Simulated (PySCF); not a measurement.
# Timings for H2SeO3: CAM-B3LYP and PBE0

H2SeO3 (SMILES O.O=[Se]=O) has 6 atoms, and is taken here as neutral and with spin multiplicity 1. An NMR calculation at the PBE0/pcSseg-2 level (199 basis functions) finished in 20 s in PySCF, on 1 thread of an Arm Neoverse V2. Every run below took under a minute.

Neighbour distances: Se–O 1.61 Å, O–H 0.96 Å. No bond of normal length joins SeO2 and H2O, which come within 2.57 Å. TDDFT calculation with polarisability, run with PySCF 2.14.0 (with in-house routines). Settings: def2-SVPD (126 functions); density fitting. CAM-B3LYP (6 singlets and 2 triplets) took 12 s on 1 thread of an Arm Neoverse V2. Result: lowest singlet excitation 3.47 eV, HOMO–LUMO gap 7.81 eV.

The geometry is the same as above. NMR calculation with field gradients, computed with PySCF 2.14.0 (with in-house routines). Settings: pcSseg-2 (199 functions); density fitting. PBE0 took 20 s on 1 thread of an Arm Neoverse V2. Result: mean H shielding 29.43 ppm, HOMO–LUMO gap 5.28 eV.

Times are wall-clock times, each measured once on a host shared with other jobs, which makes it rough. The results hold for the settings shown, and need not be converged.
